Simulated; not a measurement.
# What PBE and r²SCAN cost for InAl3N4

The system is a crystal of composition InAl3N4. A run at the r²SCAN level (16 atoms, 6×6×6 k mesh) finished in 89 s, on 1 thread of an Intel Xeon at 2.5 GHz (Skylake/Cascade Lake). Every run below took under ten minutes.

Cell: 16 atoms, space group P6_3mc, edges of 6.465, 6.465 and 5.230 Å, angles of 90°, 90° and 120°, 11.83 Å³ per atom. Single points with forces and stress, computed with an electronic-structure code. Settings: a 6×6×6 k mesh; no spin polarisation. Each run used 1 thread of an Intel Xeon at 2.5 GHz (Skylake/Cascade Lake).
- PBE (plane waves to 420 eV with PAW; also bands on a path, DOS and populations): 5.1 min; gap 2.53 eV, pressure 0.0 GPa, largest force 0.008 eV/Å
- r²SCAN (plane waves to 500 eV with PAW): 89 s; gap 3.01 eV, pressure −4.4 GPa, largest force 0.067 eV/Å

No cost ratio is given, since the runs differ in settings.

The r²SCAN run was launched with `dft run input.yaml --threads 1 --pin off --max-ram 2560MiB --backend cpu --events-out ev --progress --plain --runs-dir out`.

Times are wall-clock times, each measured once on a host shared with other jobs, which makes it rough. The program was a development build of December 2026, and later builds may differ in speed. Gaps are read on the k mesh, which can miss the band edges. Results belong to these settings; their convergence is not shown here.
